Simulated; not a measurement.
# SnSiH2OCl at 2 levels of theory: results, times and hardware

SnSiH2OCl has 6 atoms, and is taken here as neutral and with spin multiplicity 2. A run at the r²SCAN-D4/def2-SVP level (86 basis functions) needed 4.2 s, on 2 threads of an Intel Xeon Platinum 8259CL (Cascade Lake). Every run below took under ten seconds.

Neighbour distances include: Sn–Cl 2.36 Å, Sn–Si 3.02 Å, Sn–O 2.38 Å, Si–O 1.55 Å. No bond of normal length joins SnSiHOCl and H, which come within 2.01 Å. Single points, run with an electronic-structure code. Settings: unrestricted. Each one ran with 2 threads of an Intel Xeon Platinum 8259CL (Cascade Lake).

| Method | Basis | Energy (hartree) | Wall time | Notes |
| --- | --- | --- | --- | --- |
| r²SCAN-D4 | def2-SVP (86 functions) | −1040.13768 | 4.2 s | no search from other starts; core potential |
| HF | STO-3G (52 functions) | −6778.41215 | 4.2 s |  |

No cost ratio is given, since the runs differ in settings.

The r²SCAN-D4/def2-SVP run was launched with `dft run input.yaml --threads 2 --pin off --max-ram 4350MiB --events-out events.jsonl --progress --plain --runs-dir runs`.

Each time is the wall time of a single run on a shared host, where other jobs can slow it. The times of the program are those of a development build of December 2026. Unless noted, its times include a search for a lower state from other starts. The results hold for the settings shown, and need not be converged.
